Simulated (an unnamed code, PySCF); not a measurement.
# The cost of calculations on C5H8N2Si

C5H8N2Si (SMILES C=Cc1cnn([SiH3])c1) has 16 atoms, and is taken here as neutral and with spin multiplicity 1.

Neighbour distances include: Si–N 1.76 Å, N–N 1.35 Å, C–N 1.31 to 1.35 Å, C–C 1.33 to 1.44 Å. Single points, computed with the unnamed code. Each run used 4 threads of an Arm Neoverse V1.

| Method | Basis | Energy (hartree) | Wall time | Notes |
| --- | --- | --- | --- | --- |
| r²SCAN-D4 | def2-SVP (156 functions) | −593.79365 | 2.4 s | no search from other starts |
| HF | STO-3G (52 functions) | −584.72874 | 0.24 s |  |

No cost ratio is given, since the runs differ in settings.

Neighbour distances include: Si–N 1.76 Å, N–N 1.35 Å, C–N 1.31 to 1.35 Å, C–C 1.33 to 1.44 Å. NMR calculation with field gradients, computed with PySCF 2.14.0 (with in-house routines). Settings: pcSseg-1 (183 functions); density fitting; PBE0. Result: mean C shielding 53.6 ppm, mean H shielding 25.56 ppm, HOMO–LUMO gap 5.82 eV.

The r²SCAN-D4/def2-SVP run was launched with `dft run input.yaml --threads 4 --pin off --max-ram 7830MiB --events-out events.jsonl --progress --plain --runs-dir runs`.

Times are wall-clock times, each measured once on a shared host, where other jobs can slow it. The unnamed code was a development build of December 2026, and later builds may differ in speed. Unless noted, its times include a search for a lower state from other starts. Results belong to these settings; their convergence is not shown here.
